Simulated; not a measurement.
# What PBE and r²SCAN cost for HoY

The system is a crystal of composition HoY. A run at the r²SCAN level (2 atoms, 11×11×6 k mesh) needed 28 min, on 1 thread of an Intel Xeon Platinum 8375C (Ice Lake).

Cell: 2 atoms, space group P-6m2, edges of 3.611, 3.611 and 5.799 Å, angles of 90°, 90° and 120°, 32.74 Å³ per atom. Single points with forces, stress and populations, run with an electronic-structure code. Settings: spin-polarised.
- PBE (plane waves to 690 eV with PAW (another set); 6×6×4 mesh): 23 s on 1 thread of an Intel Xeon Platinum 8259CL (Cascade Lake); no gap, pressure −0.9 GPa, net moment 0.28 μB
- r²SCAN (plane waves to 500 eV with PAW; 11×11×6 mesh): 28 min on 1 thread of an Intel Xeon Platinum 8375C (Ice Lake); no gap, pressure 1.2 GPa, net moment 5.11 μB

No cost ratio is given, since the runs differ in hardware and settings.

The r²SCAN run was launched with `dft run input.yaml --threads 1 --pin off --max-ram 3072MiB --backend cpu --events-out ev --progress --plain --runs-dir out`.

Times are wall-clock times, each measured once on a host shared with other jobs, which makes it rough. The times of the program are those of a development build of December 2026. With spin, its times can include a search for a lower state. Some runs may not have reached the lowest state. The results hold for the settings shown, and need not be converged.
